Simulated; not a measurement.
# What PBE0 and CCSD(T) cost for InAlSbHO

InAlSbHO has 5 atoms, and is taken here as neutral and with spin multiplicity 1. A run at the CCSD(T)/def2-SVP level (89 basis functions) finished in 14 s, on 1 thread of an Arm Neoverse V1. Every run below took under a minute.

Neighbour distances: In–Sb 2.94 Å, Al–Sb 2.42 Å, Al–O 1.69 Å, O–H 0.96 Å. Single points, computed with an electronic-structure code. Settings: core potential. Each one ran with 1 thread of an Arm Neoverse V1.

| Method | Basis | Energy (hartree) | Correlation energy (hartree) | HOMO–LUMO gap (eV) | Dipole (D) | Wall time | Notes |
| --- | --- | --- | --- | --- | --- | --- | --- |
| PBE0 | def2-TZVPD (204 functions) | −748.60357 | – | 3.11 | 2.53 | 17 s | also forces |
| MP2 | def2-TZVPP (187 functions) | −746.90169 | −0.92405 | – | – | 12 s | 14 frozen orbitals |
| CCSD(T) | def2-SVP (89 functions) | −746.24427 | −0.46303 | – | – | 14 s | 14 frozen orbitals |

No ratio to PBE0/def2-TZVPD is drawn for MP2/def2-TZVPP or CCSD(T)/def2-SVP, since the runs differ in settings.

The CCSD(T)/def2-SVP run was launched with `dft run input.yaml --threads 1 --pin off --max-ram 2610MiB --events-out events.jsonl --progress --plain --runs-dir runs`.

Each time is the wall time of a single run on a shared host, where other jobs can slow it. The times of the program are those of a development build of December 2026. Unless noted, its times include a search for a lower state from other starts. Results belong to these settings; their convergence is not shown here.
